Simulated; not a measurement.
# GeSiHClF: results and run times by method

GeSiHClF (SMILES [F][Ge]=[SiH]Cl) has 5 atoms, and is taken here as neutral and with spin multiplicity 2. A run at the r²SCAN-D4/def2-SVP level (87 basis functions) finished in 4.5 s, on 1 thread of an Intel Xeon Platinum 8259CL (Cascade Lake). Every run below took under ten seconds.

Neighbour distances: Ge–Si 2.35 Å, Ge–F 1.84 Å, Si–Cl 2.06 Å, Si–H 1.48 Å. Single points, run with an electronic-structure code. Settings: unrestricted. Each run used 1 thread of an Intel Xeon Platinum 8259CL (Cascade Lake).

| Method | Basis | Energy (hartree) | Wall time | Notes |
| --- | --- | --- | --- | --- |
| r²SCAN-D4 | def2-SVP (87 functions) | −2926.49018 | 4.5 s | no search from other starts |
| HF | STO-3G (42 functions) | −2890.52403 | 2.8 s |  |

No ratio is drawn from the two times, since the runs differ in settings.

The r²SCAN-D4/def2-SVP run was launched with `dft run input.yaml --threads 1 --pin off --max-ram 2610MiB --events-out events.jsonl --progress --plain --runs-dir runs`.

Each time is the wall time of a single run on a shared host, where other jobs can slow it. The program was a development build of December 2026, and later builds may differ in speed. Unless noted, its times include a search for a lower state from other starts. The results hold for the settings shown, and need not be converged.
